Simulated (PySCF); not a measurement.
# How long does CAM-B3LYP take for PbNH6S3?

PbNH6S3 has 11 atoms, and is taken here with a charge of +1 and with spin multiplicity 1. A run at the CAM-B3LYP level (124 basis functions) needed 13 s in PySCF, on 2 threads of an Arm Neoverse V1, building on an earlier run. Every run below took under a minute.

Neighbour distances: Pb–S 2.47 Å, Pb–N 2.41 Å, S–H 1.35 to 1.36 Å, N–H 1.02 Å. Single points with forces, run with PySCF 2.14.0. Settings: Pb def2-SVP with ECP60, S def2-SVP, H def2-SVP, N def2-SVP (124 functions); density fitting; started from an earlier run. Each one ran with 2 threads of an Arm Neoverse V1.
- BP86: 10 s; energy −1445.49056 hartree, HOMO–LUMO gap 2.15 eV
- CAM-B3LYP: 13 s; energy −1445.16282 hartree, HOMO–LUMO gap 6.44 eV

No ratio is drawn from the two times, because of a start from an earlier run.

The CAM-B3LYP run was launched with `OMP_NUM_THREADS=2 python run.py`.

Each time is the wall time of a single run on a shared host, where other jobs can slow it. Results belong to these settings; their convergence is not shown here.
